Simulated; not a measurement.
# What PBE and r²SCAN cost for Zr3TiN4

The system is a crystal of composition Zr3TiN4. A run at the r²SCAN level (8 atoms, 8×8×8 k mesh) took 32 s, on 4 threads of an Arm Neoverse V1. Every run below took under a minute.

Cell: 8 atoms, space group Pm-3m, edges of 4.528 Å, angles of 90°, 11.60 Å³ per atom. Single points with forces and stress, run with an electronic-structure code. Settings: no spin polarisation. Each one ran with 4 threads of an Arm Neoverse V1.
- PBE (plane waves to 420 eV with PAW; 6×6×6 mesh): 1.2 s; no gap, pressure 0.1 GPa
- r²SCAN (plane waves to 500 eV with PAW; 8×8×8 mesh; also bands on a path, DOS, Bader charges and populations): 32 s; no gap, pressure −1.7 GPa

No cost ratio is given, since the runs differ in settings.

The r²SCAN run was launched with `dft run input.yaml --threads 4 --pin off --max-ram 8192MiB --backend cpu --events-out ev --progress --plain --runs-dir out`.

Each time is the wall time of a single run on a host shared with other jobs, which makes it rough. The program was a development build of December 2026, and later builds may differ in speed. Results belong to these settings; their convergence is not shown here.
